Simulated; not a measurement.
# What HF and r²SCAN cost for C3H3GaMg

C3H3GaMg has 8 atoms, and is taken here as neutral and with spin multiplicity 1. A run at the r²SCAN-D4/def2-SVP level (107 basis functions) finished in 2.5 s, on 2 threads of an Arm Neoverse V1.

Neighbour distances include: Ga–C 2.07 Å, Mg–C 2.03 Å, C–C 1.31 to 1.59 Å, Mg–H 1.65 Å. Single points, computed with an electronic-structure code. Each run used 2 threads of an Arm Neoverse V1.

| Method | Basis | Energy (hartree) | Wall time | Notes |
| --- | --- | --- | --- | --- |
| r²SCAN-D4 | def2-SVP (107 functions) | −2240.41487 | 2.5 s | no search from other starts |
| HF | STO-3G (45 functions) | −2211.74418 | 1.5 s |  |

No ratio is drawn from the two times, since the runs differ in settings.

The r²SCAN-D4/def2-SVP run was launched with `dft run input.yaml --threads 2 --pin off --max-ram 4350MiB --events-out events.jsonl --progress --plain --runs-dir runs`.

Each time is the wall time of a single run on a shared host, where other jobs can slow it. The program was a development build of December 2026, and later builds may differ in speed. Unless noted, its times include a search for a lower state from other starts. Results belong to these settings; their convergence is not shown here.
